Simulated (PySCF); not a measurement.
# How long does PBE0 take for C6H12P?

C6H12P (SMILES C=C[P-]C(C)(C)C) has 19 atoms, and is taken here with a charge of −1 and with spin multiplicity 1. An NMR calculation at the PBE0/6-311G** level (206 basis functions) finished in 43 s in PySCF, on 1 thread of an Arm Neoverse V1. Every run below took under a minute.

Neighbour distances: C–P 1.76 to 1.92 Å, C–C 1.35 to 1.53 Å, C–H 1.08 to 1.10 Å. NMR calculations, computed with PySCF 2.14.0 (with in-house routines). Settings: density fitting. Hardware for each run: 1 thread of an Arm Neoverse V1.

| Method | Basis | Mean C shielding (ppm) | Mean H shielding (ppm) | HOMO–LUMO gap (eV) | Wall time | Notes |
| --- | --- | --- | --- | --- | --- | --- |
| PBE0 | 6-311G** (206 functions) | 125.5 | 29.85 | 4.27 | 43 s | also field gradients and a triplet excitation |
| WP04 | pcSseg-0 (91 functions) | 118.3 | 31.59 | 4.12 | 9.1 s |  |

No cost ratio is given, since the runs differ in settings.

Each time is the wall time of a single run on a host shared with other jobs, which makes it rough. Results belong to these settings; their convergence is not shown here.
